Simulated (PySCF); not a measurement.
# What ωB97X and PBE0 cost for C2H6BeSi

C2H6BeSi has 10 atoms, and is taken here with a charge of +2 and with spin multiplicity 1. An NMR calculation at the PBE0/pcSseg-1 level (100 basis functions) needed 3.7 s in PySCF, on 1 thread of an Arm Neoverse V2. Every run below took under ten seconds.

Neighbour distances include: Si–C 1.90 Å, Be–Si 2.41 Å, C–C 1.38 Å, Be–C 1.80 Å. NMR calculation, run with PySCF 2.14.0 (with in-house routines). Settings: pcSseg-1 (100 functions); density fitting. PBE0 took 3.7 s on 1 thread of an Arm Neoverse V2. Result: mean C shielding 2.7 ppm, mean H shielding 22.82 ppm, HOMO–LUMO gap 6.52 eV.

The geometry is the same as above. Single point, computed with PySCF 2.14.0 (with in-house routines). Settings: def2-TZVP (154 functions); density fitting. ωB97X-D3(BJ) took 3.3 s on 1 thread of an Arm Neoverse V2. Result: energy −383.36151 hartree, HOMO–LUMO gap 11.06 eV.

Each time is the wall time of a single run on a shared host, where other jobs can slow it. The results hold for the settings shown, and need not be converged.
